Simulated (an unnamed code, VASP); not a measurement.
# The cost of calculations on Rb2CuTlF6

The system is a crystal of composition Rb2CuTlF6. A run at the r²SCAN level (10 atoms, 3×3×3 k mesh) needed 15 min in VASP, with 1 MPI rank on an Intel Xeon Platinum 8488C (Sapphire Rapids).

Starting cell: 10 atoms, space group Fm-3m, edges of 6.244 Å, angles of 60°, 17.21 Å³ per atom. Relaxation of cell and atoms, run with the unnamed code. Further output: populations. Settings: plane waves to 420 eV with PAW; an 8×8×8 k mesh; spin-polarised; PBE. Result: relaxed volume 17.35 Å³/atom, no gap, net moment 0.39 μB.

The cell is the same as at the start above. Single point with forces, stress and fields on a grid, run with VASP 6.6.1. Settings: plane waves to 660 eV with PAW (Cu, F, Rb_sv, Tl_d); a 3×3×3 k mesh; no spin polarisation. r²SCAN took 15 min with 1 MPI rank on an Intel Xeon Platinum 8488C (Sapphire Rapids). Result: no gap, pressure −2.8 GPa, largest force 0.012 eV/Å.

The time of r²SCAN includes a first step with PBE, which took 7.2 min. A busy host probably lengthened the run of r²SCAN.

Each step of the r²SCAN run was launched with `mpirun -np 1 vasp_std > vasp.out`.

Each time is the wall time of a single run on a host shared with other jobs, which makes it rough. The results hold for the settings shown, and need not be converged.
